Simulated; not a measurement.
# GeS2 at 10 levels of theory: results, times and hardware

GeS2 has 3 atoms, and is taken here with a charge of +1 and with spin multiplicity 4, which need not be its ground state. A run at the CCSD(T)/def2-TZVPP level (132 basis functions) took 11 s, on 4 threads of an Arm Neoverse V1, building on an earlier run. Every run below took under a minute.

Neighbour distances: Ge–S 2.69 to 2.70 Å, S–S 1.90 Å. Single points, computed with an electronic-structure code. Settings: unrestricted; no search from other starts. Each one ran with 4 threads of an Arm Neoverse V1.

| Method | Basis | Energy (hartree) | Correlation energy (hartree) | Wall time | Notes |
| --- | --- | --- | --- | --- | --- |
| PBE-D4 | def2-TZVP (122 functions) | −2872.42737 | – | 1.2 s | started from an earlier run |
| r²SCAN-D4 | def2-TZVP (122 functions) | −2873.00185 | – | 3.7 s | started from an earlier run |
| HF | STO-3G (36 functions) | −2837.84897 | – | 0.25 s |  |
| BHLYP-D4 | def2-TZVP (122 functions) | −2873.05013 | – | 2.5 s | started from an earlier run |
| r²SCAN0-D4 | def2-TZVP (122 functions) | −2872.96993 | – | 4.3 s | started from an earlier run |
| ωB97X-V | def2-TZVP (122 functions) | −2872.73756 | – | 12 s | started from an earlier run |
| B2PLYP | def2-TZVP (122 functions) | −2872.44630 | – | 2.8 s | 19 frozen orbitals; started from an earlier run |
| MP2 | def2-TZVP (122 functions) | −2870.64880 | −0.49554 | 1.4 s | 19 frozen orbitals; started from an earlier run |
| RPA@PBE | def2-TZVP (122 functions) | −2870.93024 | −0.83033 | 1.9 s | 19 frozen orbitals; started from an earlier run |
| CCSD(T) | def2-TZVPP (132 functions) | −2870.71278 | −0.55940 | 11 s | 19 frozen orbitals; started from an earlier run |

No ratio to PBE-D4/def2-TZVP is drawn for the higher levels, because of different settings or a start from an earlier run.

The CCSD(T)/def2-TZVPP run was launched with `dft run in.yaml --threads 4 --pin off --events-out ev --progress --plain --max-ram 3916MiB`.

Each time is the wall time of a single run on a shared host, where other jobs can slow it. The program was a development build of December 2026, and later builds may differ in speed. Results belong to these settings; their convergence is not shown here.
